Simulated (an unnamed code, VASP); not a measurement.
# Zn: results and run times by method

The system is a crystal of composition Zn. A relaxation of cell and atoms at the B3LYP level (2 atoms, 6×6×3 k mesh) finished in 36 s in the unnamed code, on one NVIDIA H100 GPU and 2 threads of an AMD EPYC 7R13 (Zen 3).

Starting cell: 2 atoms, space group P6_3/mmc, edges of 2.670, 2.670 and 4.966 Å, angles of 90°, 90° and 120°, 15.33 Å³ per atom. Relaxations of cell and atoms, run with the unnamed code. Settings: no spin polarisation.

| Method | Basis | k mesh | Relaxed volume (Å³/atom) | Gap (eV) | Wall time | Hardware | Notes |
| --- | --- | --- | --- | --- | --- | --- | --- |
| PBE | PAW, 420 eV | 11×11×6 | 15.01 | none | 12 s | 2 threads, Intel Xeon at 2.7 GHz |  |
| r²SCAN | PAW, 500 eV | 11×11×6 | 14.13 | none | 24 s | 2 threads, Intel Xeon Platinum 8375C (Ice Lake) |  |
| HF | PAW, 420 eV | 6×6×3 | 18.30 | none | 67 s | 1 × NVIDIA H100 + 2 threads, AMD EPYC 7R13 (Zen 3) |  |
| B3LYP | PAW, 420 eV | 6×6×3 | 16.31 | none | 36 s | 1 × NVIDIA H100 + 2 threads, AMD EPYC 7R13 (Zen 3) |  |
| HSE06 | PAW, 420 eV | 6×6×3 | 15.53 | none | 94 s | 2 threads, Arm Neoverse V1 |  |
| PBE0 | PAW, 420 eV | 6×6×3 | 15.26 | none | 43 s | 2 threads, Arm Neoverse V1 | also fields on a grid |

No ratio to PBE is drawn for the higher levels, since the runs differ in hardware and settings.

The cell is the same as at the start above. Single points with forces and stress, computed with VASP 6.6.1. Settings: plane waves to 520 eV with PAW (Zn); no spin polarisation.

| Method | k mesh | Gap (eV) | Pressure (GPa) | Hardware |
| --- | --- | --- | --- | --- |
| PBE | 11×11×6 | none | −0.4 | 1 MPI rank, Intel Xeon Platinum 8488C (Sapphire Rapids) |
| r²SCAN | 11×11×6 | none | −4.4 | 1 MPI rank, Intel Xeon Platinum 8488C (Sapphire Rapids) |
| HSE06 | 6×6×3 | none | −0.3 | 1 MPI rank, AMD EPYC 7R13 (Zen 3) |

Each step of the HSE06 (VASP) run was launched with `mpirun -np 1 vasp_std > vasp.out`.

Times are wall-clock times, each measured once on a shared host, where other jobs can slow it. Other jobs may have used the GPU too. The unnamed code was a development build of December 2026, and later builds may differ in speed. The 6×6×3 mesh is coarse, and a denser one would cost more. Results belong to these settings; their convergence is not shown here.
